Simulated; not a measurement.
# The cost of calculations on W3In

The system is a crystal of composition W3In. A run at the r²SCAN level (8 atoms, 12×12×2 k mesh) needed 39 s, on 1 thread of an Intel Xeon 6975P-C (Granite Rapids). Every run below took under a minute.

Cell: 8 atoms, space group Cmme, edges of 2.806, 2.806 and 19.663 Å, angles of 90°, 90° and 110.1°, 18.18 Å³ per atom. Single points with forces and stress, computed with an electronic-structure code. Settings: no spin polarisation. Hardware for each run: 1 thread of an Intel Xeon 6975P-C (Granite Rapids).

| Method | Basis | k mesh | Gap (eV) | Pressure (GPa) | Largest force (eV/Å) | Wall time |
| --- | --- | --- | --- | --- | --- | --- |
| PBE | PAW, 420 eV | 8×8×1 | none | 0.0 | 0.094 | 5.2 s |
| r²SCAN | PAW, 500 eV | 12×12×2 | none | −3.8 | 0.198 | 39 s |

No cost ratio is given, since the runs differ in settings.

The r²SCAN run was launched with `dft run input.yaml --threads 1 --pin off --max-ram 2560MiB --backend cpu --events-out ev --progress --plain --runs-dir out`.

Each time is the wall time of a single run on a host shared with other jobs, which makes it rough. The program was a development build of December 2026, and later builds may differ in speed. Results belong to these settings; their convergence is not shown here.
